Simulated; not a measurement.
# CPt: results and run times by method

CPt (SMILES [C]#[Pt]) has 2 atoms, and is taken here as neutral and with spin multiplicity 1. A geometry optimisation at the B2PLYP/def2-TZVPP level (87 basis functions) needed 29 s, on 2 threads of an Intel Xeon at 2.5 GHz (Skylake/Cascade Lake). Every run below took under a minute.

Neighbour distances at the start: Pt–C 1.66 Å. Geometry optimisations, computed with an electronic-structure code. Settings: def2-TZVPP (87 functions); core potential. Each one ran with 2 threads of an Intel Xeon at 2.5 GHz (Skylake/Cascade Lake).

| Method | Energy (hartree) | Dipole (D) | Wall time | Notes |
| --- | --- | --- | --- | --- |
| PBE-D4 | −157.36050 | 1.01 | 25 s |  |
| r²SCAN-D4 | −157.38096 | 1.16 | 29 s |  |
| B3LYP-D4 | −157.39355 | 1.14 | 10 s |  |
| B2PLYP | −157.19400 | – | 29 s | 1 frozen orbital |

No ratio to PBE-D4 is drawn for r²SCAN-D4, B3LYP-D4 or B2PLYP, because of possibly different numbers of steps.

The B2PLYP run was launched with `dft run input.yaml --threads 2 --pin off --max-ram 5120MiB --backend cpu --events-out ev --progress --plain --runs-dir out`.

Each time is the wall time of a single run on a shared host, where other jobs can slow it. The program was a development build of December 2026, and later builds may differ in speed. Unless noted, its times include a search for a lower state from other starts. The results hold for the settings shown, and need not be converged.
